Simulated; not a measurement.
# What MP2 and CCSD(T) cost for CH5AuSi2

CH5AuSi2 (SMILES C[Si](=[SiH2])[Au]) has 9 atoms, and is taken here as neutral and with spin multiplicity 1. A run at the CCSD(T)/def2-SVP level (107 basis functions) needed 16 s, on 2 threads of an Intel Xeon at 2.7 GHz. Every run below took under a minute.

Neighbour distances include: Au–Si 2.30 Å, Si–Si 2.21 Å, Si–C 1.90 Å, Si–H 1.51 Å. Single points, computed with an electronic-structure code. Settings: core potential. Each run used 2 threads of an Intel Xeon at 2.7 GHz.
- MP2 (def2-TZVPP, 241 functions; 11 frozen orbitals): 13 s; energy −754.48279 hartree, correlation energy −1.05477 hartree
- CCSD(T) (def2-SVP, 107 functions; 11 frozen orbitals): 16 s; energy −753.93105 hartree, correlation energy −0.75668 hartree

No ratio is drawn from the two times, since the runs differ in settings.

The CCSD(T)/def2-SVP run was launched with `dft run input.yaml --threads 2 --pin off --max-ram 4350MiB --events-out events.jsonl --progress --plain --runs-dir runs`.

Each time is the wall time of a single run on a shared host, where other jobs can slow it. The times of the program are those of a development build of December 2026. Unless noted, its times include a search for a lower state from other starts. Results belong to these settings; their convergence is not shown here.
